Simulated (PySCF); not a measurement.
# What BLYP and PBE0 cost for C5H7S

C5H7S (SMILES C=C([S-])C1CC1) has 13 atoms, and is taken here with a charge of −1 and with spin multiplicity 1. A TDDFT calculation at the PBE0/def2-SVPD level (183 basis functions) needed 16 s in PySCF, on 1 thread of an Arm Neoverse V1. Every run below took under a minute.

Neighbour distances: C–S 1.72 Å, C–C 1.34 to 1.50 Å, C–H 1.08 to 1.09 Å. TDDFT calculations with polarisability, run with PySCF 2.14.0 (with in-house routines). Settings: density fitting. Hardware for each run: 1 thread of an Arm Neoverse V1.

| Method | Basis | Lowest singlet excitation (eV) | HOMO–LUMO gap (eV) | Wall time | Notes |
| --- | --- | --- | --- | --- | --- |
| BLYP | STO-3G (41 functions) | 2.91 | 2.77 | 4.7 s | 3 singlets and 2 triplets |
| PBE0 | def2-SVPD (183 functions) | 3.67 | 4.51 | 16 s | 6 singlets and 2 triplets |

No ratio is drawn from the two times, since the runs differ in settings.

Times are wall-clock times, each measured once on a shared host, where other jobs can slow it. The results hold for the settings shown, and need not be converged.
